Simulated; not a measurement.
# CInOSi: results and run times by method

CInOSi (SMILES [O]1[C]2=[Si-][In]12) has 4 atoms, and is taken here with a charge of −1 and with spin multiplicity 3, which need not be its ground state. A run at the r²SCAN-D4/def2-SVPD level (99 basis functions) finished in 15 s, on 1 thread of an AMD EPYC (Zen 3). Every run below took under a minute.

Neighbour distances include: In–Si 2.61 Å, In–O 2.25 Å, In–C 2.53 Å, Si–C 1.84 Å. Single points, computed with an electronic-structure code. Settings: unrestricted. Each one ran with 1 thread of an AMD EPYC (Zen 3).

| Method | Basis | Energy (hartree) | Wall time | Notes |
| --- | --- | --- | --- | --- |
| r²SCAN-D4 | def2-SVPD (99 functions) | −592.74339 | 15 s | no search from other starts; core potential |
| HF | STO-3G (46 functions) | −6079.42823 | 14 s |  |

No cost ratio is given, since the runs differ in settings. The highest filled level lies above zero in at least one run, where the extra charge is then held only by the finite basis. ⟨S²⟩ of the unrestricted determinant reaches 2.18, against 2.00 for a pure spin state.

The r²SCAN-D4/def2-SVPD run was launched with `dft run input.yaml --threads 1 --pin off --max-ram 2610MiB --events-out events.jsonl --progress --plain --runs-dir runs`.

Times are wall-clock times, each measured once on a shared host, where other jobs can slow it. The program was a development build of December 2026, and later builds may differ in speed. Unless noted, its times include a search for a lower state from other starts. Results belong to these settings; their convergence is not shown here.
